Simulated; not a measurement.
# What PBE and CCSD(T) cost for C2H6KO

C2H6KO (SMILES COC.[K+]) has 10 atoms, and is taken here with a charge of +1 and with spin multiplicity 1. A run at the CCSD(T)/def2-TZVPPD level (252 basis functions) finished in 2.0 min, on 4 threads of an Arm Neoverse V2. Every run below took under five minutes.

Neighbour distances: C–O 1.42 Å, C–H 1.09 Å. No bond of normal length joins K and C2H6O, which come within 5.18 Å. Single points, run with an electronic-structure code. Settings: def2-TZVPPD (252 functions). Hardware for each run: 4 threads of an Arm Neoverse V2.
- PBE-D4: 1.9 s; energy −754.43053 hartree
- r²SCAN-D4: 4.0 s; energy −754.71934 hartree
- B3LYP-D4: 2.8 s; energy −754.87145 hartree
- PBE0-D4: 2.6 s; energy −754.49483 hartree, HOMO–LUMO gap 4.62 eV
- ωB97M-V: 9.0 s; energy −754.74189 hartree
- CCSD(T) (8 frozen orbitals): 2.0 min; energy −753.96289 hartree, correlation energy −0.81676 hartree

On like hardware and at like settings, r²SCAN-D4 took about 2.0 times as long as PBE-D4, ωB97M-V about 4.6 times and CCSD(T) about 63 times.

The CCSD(T) run was launched with `dft run in.yaml --threads 4 --pin off --events-out ev --progress --plain --max-ram 9574MiB`.

Each time is the wall time of a single run on a host shared with other jobs, which makes it rough. The program was a development build of December 2026, and later builds may differ in speed. Unless noted, its times include a search for a lower state from other starts. Results belong to these settings; their convergence is not shown here.
